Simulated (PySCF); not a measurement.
Timings for HfI3: PBE, CCSD(T) and more

HfI3 has 4 atoms, and is taken here as neutral and with spin multiplicity 2. A run at the CCSD(T)/def2-SVP level (110 basis functions) needed 11 min in PySCF, on 8 threads of an Intel Xeon Platinum 8259CL (Cascade Lake).

Neighbour distances: Hf–I 2.68 Å. Single points, run with PySCF 2.14.0. Settings: unrestricted; density fitting; core potential. Each one ran with 8 threads of an Intel Xeon Platinum 8259CL (Cascade Lake).

Method     Basis                       Energy (hartree)  Correlation energy (hartree)  Wall time  Notes
PBE-D4     def2-TZVPP (206 functions)  −941.31360        –                             19 s
SVWN5      def2-TZVPP (206 functions)  −939.99394        –                             14 s
r²SCAN-D4  def2-TZVPP (206 functions)  −941.70298        –                             39 s
B3LYP-D4   def2-TZVPP (206 functions)  −941.63529        –                             18 s
PBE0-D4    def2-TZVPP (206 functions)  −941.36078        –                             2.9 min
ωB97M-V    def2-TZVPP (206 functions)  −941.19286        –                             57 s
PBE-QIDH   def2-TZVPP (206 functions)  −940.81965        –                             1.9 min    12 frozen orbitals
MP2        def2-TZVPP (206 functions)  −939.45056        −1.77337                      49 s       12 frozen orbitals
CCSD(T)    def2-SVP (110 functions)    −938.20650        −0.57734                      11 min     12 frozen orbitals

With matching settings and hardware, ωB97M-V/def2-TZVPP took about 3.0 times as long as PBE-D4/def2-TZVPP, PBE-QIDH/def2-TZVPP about 6.1 times and MP2/def2-TZVPP about 2.6 times. No ratio to PBE-D4/def2-TZVPP is drawn for CCSD(T)/def2-SVP, since the runs differ in settings.

The CCSD(T)/def2-SVP run was launched with:
    python input.py

Each time is the wall time of a single run on a shared host, where other jobs can slow it. The results hold for the settings shown, and need not be converged.
